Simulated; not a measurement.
CH4AlNSn at 2 levels of theory: results, times and hardware

CH4AlNSn (SMILES [AlH2][C]1=[N][SnH2]1) has 8 atoms, and is taken here as neutral and with spin multiplicity 1. A geometry optimisation at the PBE0-D4/def2-SVP level (92 basis functions) needed 1.7 min, on 2 threads of an Intel Xeon Platinum 8488C (Sapphire Rapids). Every run below took under five minutes.

Neighbour distances at the start include: Sn–N 1.92 Å, Sn–C 1.99 Å, Al–C 1.90 Å, C–N 1.34 Å. Geometry optimisations, run with an electronic-structure code. Settings: def2-SVP (92 functions); core potential.

Method   Energy (hartree)  Dipole (D)  Wall time  Hardware                                                Notes
PBE-D4   −551.56252        2.15        46 s       2 threads, Arm Neoverse V1
PBE0-D4  −551.59544        2.15        1.7 min    2 threads, Intel Xeon Platinum 8488C (Sapphire Rapids)  unrestricted

No ratio is drawn from the two times, since the runs differ in hardware and settings.

The PBE0-D4 run was launched with:
    dft run input.yaml --threads 2 --pin off --max-ram 3072MiB --backend cpu --events-out ev --progress --plain --runs-dir out

Times are wall-clock times, each measured once on a shared host, where other jobs can slow it. The program was a development build of December 2026, and later builds may differ in speed. Unless noted, its times include a search for a lower state from other starts. Results belong to these settings; their convergence is not shown here.
